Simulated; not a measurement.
What LDA and CCSD(T) cost for As5

As5 has 5 atoms, and is taken here with a charge of +1 and with spin multiplicity 1. A run at the CCSD(T)/def2-SVP level (160 basis functions) finished in 55 s, on 4 threads of an Arm Neoverse V2, building on an earlier run.

Neighbour distances: As–As 2.22 to 2.61 Å. Single points, run with an electronic-structure code. Settings: no search from other starts; started from an earlier run. Each run used 4 threads of an Arm Neoverse V2.

Method     Basis                      Energy (hartree)  Correlation energy (hartree)  HOMO–LUMO gap (eV)  Wall time  Notes
LDA        def2-TZVP (240 functions)  −11162.80493      –                             1.93                2.1 s
BLYP-D4    def2-TZVP (240 functions)  −11179.49196      –                             1.92                4.0 s
r²SCAN-D4  def2-TZVP (240 functions)  −11179.14933      –                             2.18                9.0 s
PBE0-D4    def2-TZVP (240 functions)  −11177.84403      –                             3.46                12 s
CCSD(T)    def2-SVP (160 functions)   −11170.56420      −1.17956                      –                   55 s       45 frozen orbitals

No ratio to LDA/def2-TZVP is drawn for r²SCAN-D4/def2-TZVP, PBE0-D4/def2-TZVP or CCSD(T)/def2-SVP, because of different settings or a start from an earlier run.

The CCSD(T)/def2-SVP run was launched with:
    dft run in.yaml --threads 4 --pin off --events-out ev --progress --plain --max-ram 4787MiB

Each time is the wall time of a single run on a shared host, where other jobs can slow it. The times of the program are those of a development build of December 2026. Results belong to these settings; their convergence is not shown here.
